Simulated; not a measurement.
# Timings for BGeH4OBr: HF and r²SCAN

BGeH4OBr (SMILES [H][O+]=[Ge]([BH3-])[Br]) has 8 atoms, and is taken here as neutral and with spin multiplicity 1. A run at the r²SCAN-D4/def2-SVP level (112 basis functions) finished in 3.9 s, on 2 threads of an Intel Xeon at 2.5 GHz (Skylake/Cascade Lake).

Neighbour distances include: Ge–Br 2.39 Å, Ge–O 1.75 Å, B–Ge 2.37 Å, O–H 0.96 Å. Single points, computed with an electronic-structure code. Hardware for each run: 2 threads of an Intel Xeon at 2.5 GHz (Skylake/Cascade Lake).
- r²SCAN-D4 (def2-SVP, 112 functions; no search from other starts): 3.9 s; energy −4752.94783 hartree
- HF (STO-3G, 50 functions): 0.81 s; energy −4696.96844 hartree

No cost ratio is given, since the runs differ in settings.

The r²SCAN-D4/def2-SVP run was launched with `dft run input.yaml --threads 2 --pin off --max-ram 4350MiB --events-out events.jsonl --progress --plain --runs-dir runs`.

Each time is the wall time of a single run on a host shared with other jobs, which makes it rough. The program was a development build of December 2026, and later builds may differ in speed. Unless noted, its times include a search for a lower state from other starts. The results hold for the settings shown, and need not be converged.
